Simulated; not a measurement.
# CH5SeSi at 2 levels of theory: results, times and hardware

CH5SeSi (SMILES C[SeH]=[SiH+]) has 8 atoms, and is taken here with a charge of +1 and with spin multiplicity 1. A run at the r²SCAN-D4/def2-SVP level (89 basis functions) needed 1.8 s, on 2 threads of an Arm Neoverse V1.

Neighbour distances include: Si–Se 2.49 Å, C–Se 1.95 Å, Se–H 1.45 Å, Si–H 1.49 Å. Single points, computed with an electronic-structure code. Each run used 2 threads of an Arm Neoverse V1.

| Method | Basis | Energy (hartree) | Wall time | Notes |
| --- | --- | --- | --- | --- |
| r²SCAN-D4 | def2-SVP (89 functions) | −2731.35327 | 1.8 s | no search from other starts |
| HF | STO-3G (37 functions) | −2699.26408 | 0.16 s |  |

No ratio is drawn from the two times, since the runs differ in settings.

The r²SCAN-D4/def2-SVP run was launched with `dft run input.yaml --threads 2 --pin off --max-ram 4350MiB --events-out events.jsonl --progress --plain --runs-dir runs`.

Each time is the wall time of a single run on a host shared with other jobs, which makes it rough. The program was a development build of December 2026, and later builds may differ in speed. Unless noted, its times include a search for a lower state from other starts. The results hold for the settings shown, and need not be converged.
